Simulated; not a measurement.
# How long does CCSD(T) take for C4H6O3S?

C4H6O3S (SMILES CC1OC(=O)CS1=O) has 14 atoms, and is taken here as neutral and with spin multiplicity 1. A run at the CCSD(T)/def2-SVP level (146 basis functions) needed 49 s, on 4 threads of an Arm Neoverse V1. Every run below took under a minute.

Neighbour distances include: S–O 1.51 Å, C–S 1.85 to 1.92 Å, C–O 1.20 to 1.42 Å, C–C 1.51 to 1.53 Å. Single points, run with an electronic-structure code. Hardware for each run: 4 threads of an Arm Neoverse V1.
- MP2 (def2-TZVPP, 343 functions; 12 frozen orbitals): 13 s; energy −778.74530 hartree, correlation energy −1.54172 hartree
- CCSD(T) (def2-SVP, 146 functions; 12 frozen orbitals): 49 s; energy −777.90830 hartree, correlation energy −1.32213 hartree

No ratio is drawn from the two times, since the runs differ in settings.

Another geometry was used too. Neighbour distances include: S–O 1.45 Å, C–S 1.84 to 1.89 Å, C–O 1.19 to 1.40 Å, C–C 1.52 Å. Single point, run with an electronic-structure code. Settings: def2-SVP (146 functions); no search from other starts. r²SCAN-D4 took 2.4 s on 4 threads of an Arm Neoverse V1. Result: energy −779.21859 hartree.

The CCSD(T)/def2-SVP run was launched with `dft run input.yaml --threads 4 --pin off --max-ram 7830MiB --events-out events.jsonl --progress --plain --runs-dir runs`.

Times are wall-clock times, each measured once on a host shared with other jobs, which makes it rough. The program was a development build of December 2026, and later builds may differ in speed. Unless noted, its times include a search for a lower state from other starts. The results hold for the settings shown, and need not be converged.
